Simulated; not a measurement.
# What r²SCAN and PBE0 cost for B2H3SeF

B2H3SeF (SMILES B[Se]BF) has 7 atoms, and is taken here as neutral and with spin multiplicity 3, which need not be its ground state. A run at the PBE0/def2-TZVPD level (198 basis functions) took 19 s, on 2 threads of an Arm Neoverse V1. Every run below took under a minute.

Neighbour distances: B–Se 1.92 to 1.96 Å, B–F 1.32 Å, B–H 1.20 to 1.21 Å. Single point, run with an electronic-structure code. Settings: def2-TZVPD (198 functions); unrestricted. PBE0 took 19 s on 2 threads of an Arm Neoverse V1. Result: energy −2552.41868 hartree.

Another geometry was used too. Neighbour distances: B–Se 1.89 to 1.92 Å, B–F 1.31 Å, B–H 1.17 Å. Single point, run with an electronic-structure code. Settings: def2-SVP (89 functions); unrestricted; no search from other starts. r²SCAN-D4 took 3.6 s on 2 threads of an Arm Neoverse V1. Result: energy −2552.31406 hartree.

The PBE0/def2-TZVPD run was launched with `dft run input.yaml --threads 2 --pin off --max-ram 4350MiB --events-out events.jsonl --progress --plain --runs-dir runs`.

Each time is the wall time of a single run on a shared host, where other jobs can slow it. The times of the program are those of a development build of December 2026. Unless noted, its times include a search for a lower state from other starts. Results belong to these settings; their convergence is not shown here.
